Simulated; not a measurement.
# NiAl at 3 levels of theory: results, times and hardware

The system is a periodic cell of composition NiAl. A run at the r²SCAN level (32 atoms, 2×2×2 k mesh) needed 4.3 s, on 8 threads of an Arm Neoverse V2. Every run below took under ten seconds.

Cell: 32 atoms, space group Pm-3m, edges of 8.179 Å, angles of 60°, 12.09 Å³ per atom. Single points with forces and stress, run with an electronic-structure code. Settings: a 2×2×2 k mesh; no spin polarisation.

| Method | Basis | Gap (eV) | Pressure (GPa) | Wall time | Hardware |
| --- | --- | --- | --- | --- | --- |
| LDA | PAW (an earlier set), 420 eV | none | −10.1 | 1.8 s | 1 × NVIDIA H100 + 2 threads, AMD EPYC 7R13 (Zen 3) |
| PBE | PAW (an earlier set), 420 eV | none | 0.1 | 2.0 s | 1 × NVIDIA H100 + 2 threads, AMD EPYC 7R13 (Zen 3) |
| r²SCAN | PAW (an earlier set), 500 eV | none | −5.0 | 4.3 s | 8 threads, Arm Neoverse V2 |
| r²SCAN | PAW (an earlier set), 500 eV | none | −5.0 | 2.2 s | 1 × NVIDIA H100 + 2 threads, AMD EPYC 7R13 (Zen 3) |

No ratio to PBE is drawn for r²SCAN (CPU) or r²SCAN (GPU), since the runs differ in hardware or settings.

The r²SCAN (CPU) run was launched with `dft run input.yaml --threads 8 --pin off --max-ram 18841MiB --backend cpu --events-out ev --progress --plain --runs-dir out`.

Times are wall-clock times, each measured once on a host shared with other jobs, which makes it rough. Other jobs may have used the GPU too. The program was a development build of December 2026, and later builds may differ in speed. The 2×2×2 mesh is coarse, and a denser one would cost more. The results hold for the settings shown, and need not be converged.
